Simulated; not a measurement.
Timings for Mo23S49: PBE, HSE06 and more

The system is a supercell of composition Mo23S49. A run at the HSE06 level (72 atoms, 1×1×1 shifted k mesh) needed 95 s, on one NVIDIA H100 GPU and 4 threads of an AMD EPYC 7R13 (Zen 3), building on an earlier run. Every run below took under five minutes.

Cell: 72 atoms, edges of 10.816, 10.816 and 12.083 Å, angles of 90°, 90° and 120°, 17.00 Å³ per atom. Single points with forces, run with an electronic-structure code. Settings: spin-polarised; total moment held. Hardware for each run: one NVIDIA H100 GPU and 4 threads of an AMD EPYC 7R13 (Zen 3).

Method  Basis                         k mesh         Gap (eV)  Largest force (eV/Å)  Net moment (μB)  Wall time  Notes
PBE     PAW (an earlier set), 420 eV  2×2×2 shifted  none      0.213                 2.00             31 s       started from an earlier run; also populations, field gradients and analysis of states
r²SCAN  PAW (an earlier set), 500 eV  1×1×1 shifted  none      0.233                 2.00             16 s
HSE06   PAW (an earlier set), 420 eV  1×1×1 shifted  –         0.595                 –                95 s       started from an earlier run; also populations, field gradients and analysis of states

No ratio to PBE is drawn for r²SCAN or HSE06, since the runs differ in settings. At one k point in this cell, the results of HSE06 may be off.

Times are wall-clock times, each measured once on a shared host, where other jobs can slow it. Other jobs may have used the GPU too. The program was a development build of December 2026, and later builds may differ in speed. With spin, its times can include a search for a lower state. The 1×1×1 mesh is coarse, and a denser one would cost more. The results hold for the settings shown, and need not be converged.
